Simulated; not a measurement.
# C2H3F2Ga at 2 levels of theory: results, times and hardware

C2H3F2Ga has 8 atoms, and is taken here as neutral and with spin multiplicity 1. A run at the r²SCAN-D4/def2-SVP level (103 basis functions) took 4.5 s, on 2 threads of an Arm Neoverse V1. Every run below took under ten seconds.

Neighbour distances: Ga–F 1.15 to 1.19 Å, Ga–C 1.20 to 1.22 Å, C–C 1.75 Å, Ga–H 1.25 to 1.30 Å. Single points, computed with an electronic-structure code. Each run used 2 threads of an Arm Neoverse V1.
- r²SCAN-D4 (def2-SVP, 103 functions; no search from other starts): 4.5 s; energy −2198.44614 hartree
- HF (STO-3G, 41 functions): 1.7 s; energy −2170.27083 hartree

No cost ratio is given, since the runs differ in settings.

The r²SCAN-D4/def2-SVP run was launched with `dft run input.yaml --threads 2 --pin off --max-ram 4350MiB --events-out events.jsonl --progress --plain --runs-dir runs`.

Times are wall-clock times, each measured once on a shared host, where other jobs can slow it. The times of the program are those of a development build of December 2026. Unless noted, its times include a search for a lower state from other starts. The results hold for the settings shown, and need not be converged.
